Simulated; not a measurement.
# What PBE and HSE06 cost for AuSn5

AuSn5 has 6 atoms, and is taken here with a charge of −1 and with spin multiplicity 1. A run at the HSE06-D4/def2-TZVP level (290 basis functions) took 19 s, on 6 threads of an Intel Xeon at 2.5 GHz, building on an earlier run. Every run below took under a minute.

Neighbour distances: Au–Sn 2.75 to 2.90 Å, Sn–Sn 2.83 to 3.24 Å. Single points, computed with an electronic-structure code. Settings: def2-TZVP (290 functions); no search from other starts; core potential. Hardware for each run: 6 threads of an Intel Xeon at 2.5 GHz.
- PBE-D4 (started from an earlier run): 6.5 s; energy −1207.66044 hartree, HOMO–LUMO gap 0.94 eV
- HSE06-D4 (started from an earlier run): 19 s; energy −1207.62508 hartree, HOMO–LUMO gap 1.44 eV
- PBE0-D4: 18 s; energy −1207.62963 hartree, HOMO–LUMO gap 2.12 eV

No ratio to PBE-D4 is drawn for HSE06-D4 or PBE0-D4, because of different settings or a start from an earlier run.

The HSE06-D4 run was launched with `dft run in.yaml --threads 6 --pin off --events-out ev --progress --plain --max-ram 7833MiB`.

Times are wall-clock times, each measured once on a shared host, where other jobs can slow it. The program was a development build of December 2026, and later builds may differ in speed. The results hold for the settings shown, and need not be converged.
